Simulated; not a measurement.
# C2H4AlO: results and run times by method

C2H4AlO has 8 atoms, and is taken here with a charge of −1 and with spin multiplicity 1. A run at the CCSD(T)/def2-SVPD level (119 basis functions) needed 17 s, on 2 threads of an Intel Xeon at 2.5 GHz (Skylake/Cascade Lake). Every run below took under a minute.

Neighbour distances include: Al–O 1.89 Å, Al–C 1.98 to 2.26 Å, C–O 1.35 Å, C–C 1.36 Å. Single points, run with an electronic-structure code. Each run used 2 threads of an Intel Xeon at 2.5 GHz (Skylake/Cascade Lake).

| Method | Basis | Energy (hartree) | Correlation energy (hartree) | HOMO–LUMO gap (eV) | Wall time | Notes |
| --- | --- | --- | --- | --- | --- | --- |
| PBE0 | def2-TZVPD (193 functions) | −396.08801 | – | 4.97 | 8.7 s | also forces |
| MP2 | def2-TZVPPD (230 functions) | −395.59269 | −0.66216 | – | 11 s | 8 frozen orbitals |
| CCSD(T) | def2-SVPD (119 functions) | −395.28587 | −0.61030 | – | 17 s | 8 frozen orbitals |

No ratio to PBE0/def2-TZVPD is drawn for MP2/def2-TZVPPD or CCSD(T)/def2-SVPD, since the runs differ in settings.

Another geometry was used too. Neighbour distances include: Al–O 1.80 Å, Al–C 2.01 to 2.21 Å, C–O 1.37 Å, C–C 1.34 Å. Single point, computed with an electronic-structure code. Settings: def2-SVPD (119 functions); no search from other starts. r²SCAN-D4 took 3.6 s on 2 threads of an Intel Xeon at 2.5 GHz (Skylake/Cascade Lake). Result: energy −396.01644 hartree.

The CCSD(T)/def2-SVPD run was launched with `dft run input.yaml --threads 2 --pin off --max-ram 4350MiB --events-out events.jsonl --progress --plain --runs-dir runs`.

Each time is the wall time of a single run on a host shared with other jobs, which makes it rough. The program was a development build of December 2026, and later builds may differ in speed. Unless noted, its times include a search for a lower state from other starts. The results hold for the settings shown, and need not be converged.
